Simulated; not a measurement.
# The cost of calculations on Sn2O4

Sn2O4 has 6 atoms, and is taken here with a charge of −1 and with spin multiplicity 2. A run at the B2PLYP/def2-TZVPD level (272 basis functions) took 23 s, on 4 threads of an Arm Neoverse V2, building on an earlier run. Every run below took under five minutes.

Neighbour distances: Sn–Sn 3.28 Å, Sn–O 1.98 to 2.41 Å, O–O 1.39 to 1.51 Å. Single points, run with an electronic-structure code. Settings: def2-TZVPD (272 functions); unrestricted; no search from other starts; core potential. Each run used 4 threads of an Arm Neoverse V2.

| Method | Energy (hartree) | Wall time | Notes |
| --- | --- | --- | --- |
| PBE-D4 | −729.33635 | 7.0 s | started from an earlier run |
| PBE0-D4 | −729.29965 | 30 s |  |
| B2PLYP | −729.01021 | 23 s | 12 frozen orbitals; started from an earlier run |

No ratio to PBE-D4 is drawn for PBE0-D4 or B2PLYP, because of different settings or a start from an earlier run. The highest filled level lies above zero in at least one run, where the extra charge is then held only by the finite basis.

The starting geometry is the same as above. Geometry optimisation, run with an electronic-structure code. Settings: def2-SVPD (156 functions); unrestricted; no search from other starts; core potential. r²SCAN-D4 took 93 s on 4 threads of an Arm Neoverse V2. Result: energy −729.38018 hartree.

The B2PLYP/def2-TZVPD run was launched with `dft run in.yaml --threads 4 --pin off --events-out ev --progress --plain --max-ram 8704MiB`.

Each time is the wall time of a single run on a shared host, where other jobs can slow it. The program was a development build of December 2026, and later builds may differ in speed. The results hold for the settings shown, and need not be converged.
